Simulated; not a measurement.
# What PBE and HSE06 cost for CuGa12O18

The system is a supercell of composition CuGa12O18 with a charge of +1 per cell. A run at the HSE06 level (31 atoms, 1×1×1 shifted k mesh) finished in 6.3 s, on one NVIDIA H100 GPU and 2 threads of an AMD EPYC 7R13 (Zen 3).

Cell: 31 atoms, edges of 9.250, 5.877 and 6.416 Å, angles of 103.3°, 103.9° and 90°, 10.61 Å³ per atom. Single points with forces, run with an electronic-structure code. Settings: no spin polarisation. Hardware for each run: one NVIDIA H100 GPU and 2 threads of an AMD EPYC 7R13 (Zen 3).

| Method | Basis | k mesh | Gap (eV) | Largest force (eV/Å) | Wall time |
| --- | --- | --- | --- | --- | --- |
| LDA | PAW (an earlier set), 420 eV | 1×1×1 shifted | 3.22 | 0.416 | 1.8 s |
| PBE | PAW (an earlier set), 420 eV | 2×2×2 shifted | 2.69 | 0.051 | 1.8 s |
| r²SCAN | PAW (an earlier set), 500 eV | 1×1×1 shifted | 3.61 | 0.235 | 2.0 s |
| HSE06 | PAW (an earlier set), 420 eV | 1×1×1 shifted | 4.89 | 0.289 | 6.3 s |

No ratio to PBE is drawn for r²SCAN or HSE06, since the runs differ in settings. The gap is 1.67 eV wider with HSE06 than with LDA. At one k point in this cell, the results of HSE06 may be off.

Times are wall-clock times, each measured once on a shared host, where other jobs can slow it. Other jobs may have used the GPU too. The program was a development build of December 2026, and later builds may differ in speed. Gaps lie between the cell's highest filled and lowest empty level on the k mesh. The 1×1×1 mesh is coarse, and a denser one would cost more. The results hold for the settings shown, and need not be converged.
